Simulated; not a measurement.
# Timings for SiPNH5O: r²SCAN, CCSD(T) and more

SiPNH5O (SMILES O[SiH2]N[PH]) has 9 atoms, and is taken here as neutral and with spin multiplicity 2. A run at the CCSD(T)/def2-SVP level (89 basis functions) finished in 13 s, on 2 threads of an Arm Neoverse V1. Every run below took under a minute.

Neighbour distances include: P–N 1.73 Å, Si–O 1.66 Å, Si–N 1.75 Å, P–H 1.43 Å. Single points, run with an electronic-structure code. Settings: unrestricted. Each run used 2 threads of an Arm Neoverse V1.

| Method | Basis | Energy (hartree) | Correlation energy (hartree) | Wall time | Notes |
| --- | --- | --- | --- | --- | --- |
| MP2 | def2-TZVPP (216 functions) | −762.74544 | −0.70412 | 6.6 s | 12 frozen orbitals |
| CCSD(T) | def2-SVP (89 functions) | −762.25793 | −0.61283 | 13 s | 12 frozen orbitals |

No ratio is drawn from the two times, since the runs differ in settings.

Another geometry was used too. Neighbour distances include: P–N 1.70 Å, Si–O 1.62 Å, Si–N 1.75 Å, P–H 1.41 Å. Single point, run with an electronic-structure code. Settings: def2-SVP (89 functions); unrestricted; no search from other starts. r²SCAN-D4 took 2.7 s on 2 threads of an Arm Neoverse V1. Result: energy −763.43706 hartree.

The CCSD(T)/def2-SVP run was launched with `dft run input.yaml --threads 2 --pin off --max-ram 4350MiB --events-out events.jsonl --progress --plain --runs-dir runs`.

Times are wall-clock times, each measured once on a shared host, where other jobs can slow it. The times of the program are those of a development build of December 2026. Unless noted, its times include a search for a lower state from other starts. The results hold for the settings shown, and need not be converged.
